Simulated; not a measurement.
# Timings for Ca3Sn: PBE, HSE06 and more

The system is a crystal of composition Ca3Sn. A run at the HSE06 level (4 atoms, 6×6×6 k mesh) took 11 min, on 2 threads of an Arm Neoverse V2.

Cell: 4 atoms, space group Pm-3m, edges of 5.021 Å, angles of 90°, 31.64 Å³ per atom. Single points with forces, stress, DOS and populations, computed with an electronic-structure code. Settings: plane waves to 420 eV with PAW; no spin polarisation.
- PBE (8×8×8 mesh; also bands on a path and Bader charges): 37 s on 1 thread of an Arm Neoverse V2; no gap, pressure 0.0 GPa
- HSE06 (6×6×6 mesh; also bands on a path and fields on a grid): 11 min on 2 threads of an Arm Neoverse V2; no gap, pressure 0.0 GPa
- PBE0 (6×6×6 mesh; also fields on a grid): 96 s on 2 threads of an Arm Neoverse V2; no gap, pressure 0.0 GPa

No ratio to PBE is drawn for HSE06 or PBE0, since the runs differ in hardware and settings.

The HSE06 run was launched with `dft run input.yaml --threads 2 --pin off --max-ram 5120MiB --backend cpu --events-out ev --progress --plain --runs-dir out`.

Each time is the wall time of a single run on a shared host, where other jobs can slow it. The program was a development build of December 2026, and later builds may differ in speed. The results hold for the settings shown, and need not be converged.
